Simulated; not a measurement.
# C2H11BO2Si: results and run times by method

C2H11BO2Si (SMILES [BH3-]O[SiH2][O+](C)C) has 17 atoms, and is taken here as neutral and with spin multiplicity 1. A run at the r²SCAN-D4/def2-SVP level (143 basis functions) finished in 5.7 s, on 2 threads of an Arm Neoverse N1. Every run below took under ten seconds.

Neighbour distances include: Si–O 1.53 to 1.96 Å, C–O 1.41 to 1.42 Å, B–O 1.61 Å, Si–H 1.46 Å. Single points, computed with an electronic-structure code. Each run used 2 threads of an Arm Neoverse N1.
- r²SCAN-D4 (def2-SVP, 143 functions; no search from other starts): 5.7 s; energy −547.13073 hartree, HOMO–LUMO gap 3.98 eV
- HF (STO-3G, 45 functions): 0.44 s; energy −538.84171 hartree

No cost ratio is given, since the runs differ in settings.

The r²SCAN-D4/def2-SVP run was launched with `dft run input.yaml --threads 2 --pin off --max-ram 6090MiB --events-out events.jsonl --progress --plain --runs-dir runs`.

Times are wall-clock times, each measured once on a shared host, where other jobs can slow it. The times of the program are those of a development build of December 2026. Unless noted, its times include a search for a lower state from other starts. Results belong to these settings; their convergence is not shown here.
